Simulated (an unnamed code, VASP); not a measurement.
Timings for Li4ZrB2: PBE and r²SCAN

The system is a crystal of composition Li4ZrB2. A run at the r²SCAN level (7 atoms, 7×7×7 k mesh) finished in 13 min in VASP, with 1 MPI rank on an AMD EPYC (Zen 5).

Cell: 7 atoms, space group R-3m, edges of 4.421, 4.421 and 6.224 Å, angles of 69.2°, 110.8° and 120°, 13.73 Å³ per atom. Single point with forces and stress, computed with VASP 6.6.1. Settings: plane waves to 830 eV with PAW (B, Li_sv, Zr_sv); a 7×7×7 k mesh; no spin polarisation. r²SCAN took 13 min with 1 MPI rank on an AMD EPYC (Zen 5). Result: no gap, pressure 1.6 GPa, largest force 1.801 eV/Å.

The forces show that the atoms are well away from equilibrium. The time of r²SCAN includes a first step with PBE, which took 2.3 min.

Another cell: 7 atoms, space group R-3m, edges of 4.390, 4.390 and 6.179 Å, angles of 69.2°, 110.8° and 120°, 13.44 Å³ per atom. Single point with forces and stress, computed with the unnamed code. Settings: plane waves to 420 eV with PAW; a 5×5×5 k mesh; no spin polarisation; PBE. Result: no gap, pressure 2.8 GPa, largest force 1.718 eV/Å.

The forces show that the atoms are well away from equilibrium.

Each step of the r²SCAN run was launched with:
    mpirun -np 1 vasp_std > vasp.out

Each time is the wall time of a single run on a shared host, where other jobs can slow it. The unnamed code was a development build of December 2026. The results hold for the settings shown, and need not be converged.
